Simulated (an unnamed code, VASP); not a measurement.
# AlB2N3 at 4 levels of theory: results, times and hardware

The system is a crystal of composition AlB2N3. A run at the HSE06 level (6 atoms, 6×6×6 k mesh) finished in 72 s in the unnamed code, on 4 threads of an Arm Neoverse V1.

Cell: 6 atoms, space group Imm2, edges of 4.730 Å, angles of 146.5°, 60.5° and 131.1°, 7.26 Å³ per atom. Single points with forces, stress and bands on a path, computed with the unnamed code. Settings: no spin polarisation. Each run used 4 threads of an Arm Neoverse V1.

| Method | Basis | k mesh | Gap (eV) | Pressure (GPa) | Largest force (eV/Å) | Wall time | Notes |
| --- | --- | --- | --- | --- | --- | --- | --- |
| PBE | PAW, 420 eV | 12×12×12 | 3.14 | 4.7 | 0.265 | 8.5 s |  |
| r²SCAN | PAW, 500 eV | 12×12×12 | 3.69 | 0.0 | 0.001 | 17 s |  |
| HSE06 | PAW, 420 eV | 6×6×6 | 4.41 | −2.9 | 0.133 | 72 s | also fields on a grid |
| PBE0 | PAW, 420 eV | 6×6×6 | 5.16 | −2.9 | 0.123 | 70 s | also fields on a grid |

No ratio to PBE is drawn for r²SCAN, HSE06 or PBE0, since the runs differ in settings.

Starting cell: 6 atoms, space group Imm2, edges of 4.755 Å, angles of 146.6°, 60.5° and 131.1°, 7.36 Å³ per atom. Relaxation of cell and atoms, run with VASP 6.6.1. Settings: plane waves to 660 eV with PAW (Al, B, N); a 10×10×10 k mesh; no spin polarisation; r²SCAN. Result: relaxed volume 7.27 Å³/atom, gap 3.68 eV.

The HSE06 run was launched with `dft run input.yaml --threads 4 --pin off --max-ram 6451MiB --backend cpu --events-out ev --progress --plain --runs-dir out`.

Times are wall-clock times, each measured once on a host shared with other jobs, which makes it rough. The times of the unnamed code are those of a development build of December 2026. Gaps are read on the k mesh, which can miss the band edges. The results hold for the settings shown, and need not be converged.
